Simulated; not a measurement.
How long does MP2 take for Pd5Au?

Pd5Au has 6 atoms, and is taken here with a charge of −1 and with spin multiplicity 1. A run at the MP2/def2-TZVPD level (243 basis functions) took 50 s, on 4 threads of an Arm Neoverse V2, building on an earlier run. Every run below took under a minute.

Neighbour distances: Pd–Au 2.65 to 2.88 Å, Pd–Pd 2.53 to 2.74 Å. Single points, run with an electronic-structure code. Settings: def2-TZVPD (243 functions); no search from other starts; core potential; started from an earlier run. Hardware for each run: 4 threads of an Arm Neoverse V2.

Method      Energy (hartree)  Correlation energy (hartree)  HOMO–LUMO gap (eV)  Wall time  Notes
PBE-D4      −775.67841        –                             –                   19 s       also forces
r²SCAN-D4   −775.77336        –                             –                   25 s
BHLYP-D4    −774.68854        –                             2.73                36 s
PBE0-D4     −775.39285        –                             1.34                36 s
r²SCANh-D4  −775.62205        –                             0.52                27 s
PBE-QIDH    −774.53491        –                             –                   26 s       no frozen orbitals
MP2         −773.00028        −3.03414                      –                   50 s       no frozen orbitals

No ratio to PBE-D4 is drawn for the higher levels, since the runs differ in settings.

The MP2 run was launched with:
    dft run in.yaml --threads 4 --pin off --events-out ev --progress --plain --max-ram 4787MiB

Each time is the wall time of a single run on a host shared with other jobs, which makes it rough. The program was a development build of December 2026, and later builds may differ in speed. Results belong to these settings; their convergence is not shown here.
